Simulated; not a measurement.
# Timings for C2H7O: PBE, CCSD(T) and more

C2H7O has 10 atoms, and is taken here with a charge of +1 and with spin multiplicity 1. A run at the CCSD(T)/def2-TZVPP level (191 basis functions) finished in 49 s, on 2 threads of an Arm Neoverse V2. Every run below took under a minute.

Neighbour distances: C–O 1.23 to 1.47 Å, C–H 1.09 Å, H–H 0.75 Å. No bond of normal length joins C2H5O and H2, which come within 2.51 Å. Single points, run with an electronic-structure code. Settings: def2-TZVPP (191 functions). Each run used 2 threads of an Arm Neoverse V2.
- PBE-D4: 1.6 s; energy −155.15210 hartree
- r²SCAN-D4: 2.7 s; energy −155.25487 hartree
- B3LYP-D4: 2.0 s; energy −155.36389 hartree
- PBE0-D4: 2.1 s; energy −155.16309 hartree, HOMO–LUMO gap 7.92 eV
- ωB97M-V: 6.5 s; energy −155.26454 hartree
- CCSD(T) (3 frozen orbitals): 49 s; energy −155.04316 hartree, correlation energy −0.63967 hartree

At the same numerical settings on the same kind of machine, r²SCAN-D4 took about 1.7 times as long as PBE-D4, ωB97M-V about 4.2 times and CCSD(T) about 31 times.

The CCSD(T) run was launched with `dft run in.yaml --threads 2 --pin off --events-out ev --progress --plain --max-ram 4352MiB`.

Times are wall-clock times, each measured once on a shared host, where other jobs can slow it. The program was a development build of December 2026, and later builds may differ in speed. Unless noted, its times include a search for a lower state from other starts. Results belong to these settings; their convergence is not shown here.
